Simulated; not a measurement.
# How long does HSE06 take for Mg9Pt7O9?

The system is an interface cell of composition Mg9Pt7O9. A run at the HSE06 level (25 atoms, 6×6×1 k mesh) finished in 4.3 min, on 8 threads of an Intel Xeon at 2.5 GHz (Skylake/Cascade Lake), building on an earlier run. Every run below took under five minutes.

Cell: 25 atoms, edges of 2.978, 2.978 and 31.883 Å, angles of 90°. Single points, computed with an electronic-structure code. Settings: plane waves to 420 eV with PAW; no spin polarisation. Each one ran with 8 threads of an Intel Xeon at 2.5 GHz (Skylake/Cascade Lake).

| Method | k mesh | Gap (eV) | Wall time | Notes |
| --- | --- | --- | --- | --- |
| PBE | 12×12×1 | none | 34 s |  |
| HSE06 | 6×6×1 | none | 4.3 min | started from an earlier run; also fields on a grid |

No ratio is drawn from the two times, since the runs differ in settings.

The HSE06 run was launched with `dft run input.yaml --threads 8 --pin off --max-ram 23552MiB --backend cpu --events-out ev --progress --plain --runs-dir out`.

Each time is the wall time of a single run on a host shared with other jobs, which makes it rough. The program was a development build of December 2026, and later builds may differ in speed. The results hold for the settings shown, and need not be converged.
